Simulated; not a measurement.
# What r²SCAN and CCSD(T) cost for C2H4FNaSi

C2H4FNaSi (SMILES F[Si]1([Na])CC1) has 9 atoms, and is taken here as neutral and with spin multiplicity 1. A run at the CCSD(T)/def2-SVP level (95 basis functions) took 7.5 s, on 2 threads of an Intel Xeon at 2.7 GHz. Every run below took under ten seconds.

Neighbour distances include: Na–Si 2.75 Å, Si–F 1.67 Å, Si–C 1.90 Å, C–C 1.53 Å. Single points, computed with an electronic-structure code. Each one ran with 2 threads of an Intel Xeon at 2.7 GHz.

| Method | Basis | Energy (hartree) | Correlation energy (hartree) | Wall time | Notes |
| --- | --- | --- | --- | --- | --- |
| MP2 | def2-TZVPP (223 functions) | −629.26994 | −0.88348 | 6.0 s | 9 frozen orbitals |
| CCSD(T) | def2-SVP (95 functions) | −628.62401 | −0.61850 | 7.5 s | 9 frozen orbitals |

No ratio is drawn from the two times, since the runs differ in settings.

Another geometry was used too. Neighbour distances include: Na–Si 2.68 Å, Si–F 1.67 Å, Si–C 1.90 Å, C–C 1.53 Å. Single point, run with an electronic-structure code. Settings: def2-SVP (95 functions); no search from other starts. r²SCAN-D4 took 1.6 s on 2 threads of an Intel Xeon at 2.7 GHz. Result: energy −629.82975 hartree.

The CCSD(T)/def2-SVP run was launched with `dft run input.yaml --threads 2 --pin off --max-ram 4350MiB --events-out events.jsonl --progress --plain --runs-dir runs`.

Each time is the wall time of a single run on a host shared with other jobs, which makes it rough. The program was a development build of December 2026, and later builds may differ in speed. Unless noted, its times include a search for a lower state from other starts. The results hold for the settings shown, and need not be converged.
